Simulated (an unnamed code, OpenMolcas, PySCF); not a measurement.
# PNH4 at 16 levels of theory: results, times and hardware

PNH4 (SMILES N=[PH3]) has 6 atoms, and is taken here as neutral and with spin multiplicity 3, which need not be its ground state. A run at the full CI/STO-3G level (18 basis functions) took 5.1 s in the unnamed code, on 1 thread of an Intel Xeon Platinum 8259CL (Cascade Lake).

Neighbour distances: P–N 1.54 Å, P–H 1.38 to 1.40 Å, N–H 1.01 Å. Single points, computed with the unnamed code. Settings: STO-3G (18 functions); unrestricted. Hardware for each run: 1 thread of an Intel Xeon Platinum 8259CL (Cascade Lake).

| Method | Energy (hartree) | Correlation energy (hartree) | Wall time | Notes |
| --- | --- | --- | --- | --- |
| BLYP | −393.43749 | – | 2.9 s |  |
| PBE | −393.26214 | – | 2.9 s |  |
| r²SCAN | −393.46589 | – | 6.3 s |  |
| HF | −392.58089 | – | 0.22 s |  |
| B3LYP | −393.50984 | – | 2.6 s |  |
| PBE0 | −393.32218 | – | 2.4 s |  |
| ωB97M-V | −393.51377 | – | 25 s |  |
| B2PLYP | −393.24854 | – | 2.9 s | 6 frozen orbitals |
| MP2 | −392.64570 | −0.06481 | 0.22 s | 6 frozen orbitals |
| RPA@PBE | −392.74762 | −0.19224 | 4.2 s | 6 frozen orbitals |
| CCSD(T) | −392.68014 | −0.09925 | 0.40 s | 6 frozen orbitals |
| CCSDT | −392.68089 | −0.10000 | 1.4 s | 6 frozen orbitals |
| CCSDT(Q) | −392.68095 | −0.10006 | 1.8 s | 6 frozen orbitals |
| CCSDTQ | −392.68097 | −0.10008 | 69 s | 6 frozen orbitals |
| full CI | −392.68096 | – | 5.1 s | 6 frozen orbitals |

No ratio to PBE is drawn for the higher levels, because of different settings or searches for a lower state. CCSDTQ lies 0.83 millihartree below CCSD(T).

The geometry is the same as above. Single points, computed with PySCF 2.14.0. Settings: STO-3G (18 functions); unrestricted. Each one ran with 1 thread of an Arm Neoverse V2.

| Method | Energy (hartree) | Correlation energy (hartree) | Dipole (D) | Notes |
| --- | --- | --- | --- | --- |
| PBE | −393.26214 | – | 0.70 |  |
| r²SCAN | −393.46589 | – | 0.70 |  |
| B3LYP | −393.50984 | – | 0.69 |  |
| B2PLYP | −393.24854 | – | – | 6 frozen orbitals |
| MP2 | −392.64570 | −0.06481 | – | 6 frozen orbitals |
| CISD | −392.67397 | −0.09307 | – | 6 frozen orbitals |
| CCSD(T) | −392.68014 | −0.09925 | – | 6 frozen orbitals |
| CCSDT | −392.68089 | −0.10000 | – | 6 frozen orbitals |

CCSDT lies 0.75 millihartree below CCSD(T).

The geometry is the same as above. Single points, run with OpenMolcas 26.06. Settings: STO-3G (18 functions). Hardware for each run: 1 thread of an Arm Neoverse N1.

| Method | Energy (hartree) | Dipole (D) | Notes |
| --- | --- | --- | --- |
| PBE | −393.26214 | 0.70 | unrestricted |
| r²SCAN | −393.46589 | 0.70 | unrestricted |
| HF | −392.58089 | 0.75 | unrestricted |
| B3LYP | −393.50984 | 0.69 | unrestricted |
| CCSD(T) | −392.68020 | – | 6 frozen orbitals; restricted open-shell |

The full CI run was launched with `dft run run.yaml --threads 1 --pin off --max-ram 2610MiB --events-out events.jsonl --progress --plain --runs-dir runs`.

Each time is the wall time of a single run on a host shared with other jobs, which makes it rough. The unnamed code was a development build of December 2026, and later builds may differ in speed. Unless noted, its times include a search for a lower state from other starts. Results belong to these settings; their convergence is not shown here.
